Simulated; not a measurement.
# What HF and r²SCAN cost for C4H8S

C4H8S (SMILES CCCC=S) has 13 atoms, and is taken here as neutral and with spin multiplicity 1. A run at the r²SCAN-D4/def2-SVP level (114 basis functions) needed 1.6 s, on 2 threads of an Intel Xeon at 2.7 GHz. Every run below took under ten seconds.

Neighbour distances: C–S 1.61 Å, C–C 1.48 to 1.53 Å, C–H 1.09 to 1.10 Å. Single points, computed with an electronic-structure code. Each run used 2 threads of an Intel Xeon at 2.7 GHz.

| Method | Basis | Energy (hartree) | Wall time | Notes |
| --- | --- | --- | --- | --- |
| r²SCAN-D4 | def2-SVP (114 functions) | −555.04297 | 1.6 s | no search from other starts |
| HF | STO-3G (37 functions) | −547.41480 | 0.25 s |  |

No ratio is drawn from the two times, since the runs differ in settings.

The r²SCAN-D4/def2-SVP run was launched with `dft run input.yaml --threads 2 --pin off --max-ram 4350MiB --events-out events.jsonl --progress --plain --runs-dir runs`.

Each time is the wall time of a single run on a host shared with other jobs, which makes it rough. The program was a development build of December 2026, and later builds may differ in speed. Unless noted, its times include a search for a lower state from other starts. Results belong to these settings; their convergence is not shown here.
